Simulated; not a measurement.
# The cost of calculations on HfNH4SF3

HfNH4SF3 has 10 atoms, and is taken here as neutral and with spin multiplicity 1. A geometry optimisation at the B3LYP/def2-SVP level (126 basis functions) took 74 s, on 4 threads of an Arm Neoverse V1. Every run below took under five minutes.

Neighbour distances at the start: Hf–F 1.91 to 1.92 Å, Hf–N 2.15 Å, S–H 1.35 to 1.39 Å, N–H 1.02 Å. No bond of normal length joins HfNH2F3 and H2S, which come within 2.26 Å. Geometry optimisation, computed with an electronic-structure code. Settings: def2-SVP (126 functions); core potential. B3LYP took 74 s on 4 threads of an Arm Neoverse V1. Result: energy −802.83950 hartree, dipole 5.28 D.

Neighbour distances at the start: Hf–F 1.91 to 1.92 Å, Hf–N 2.15 Å, S–H 1.34 to 1.37 Å, N–H 1.01 Å. No bond of normal length joins HfNH2F3 and H2S, which come within 2.27 Å. Geometry optimisation, run with an electronic-structure code. Settings: def2-SVP (126 functions); core potential. HF took 51 s on 2 threads of an Arm Neoverse V2. Result: energy −799.99707 hartree, dipole 5.47 D.

The B3LYP run was launched with `dft run input.yaml --threads 4 --pin off --max-ram 5120MiB --backend cpu --events-out ev --progress --plain --runs-dir out`.

Each time is the wall time of a single run on a host shared with other jobs, which makes it rough. The times of the program are those of a development build of December 2026. Unless noted, its times include a search for a lower state from other starts. The results hold for the settings shown, and need not be converged.
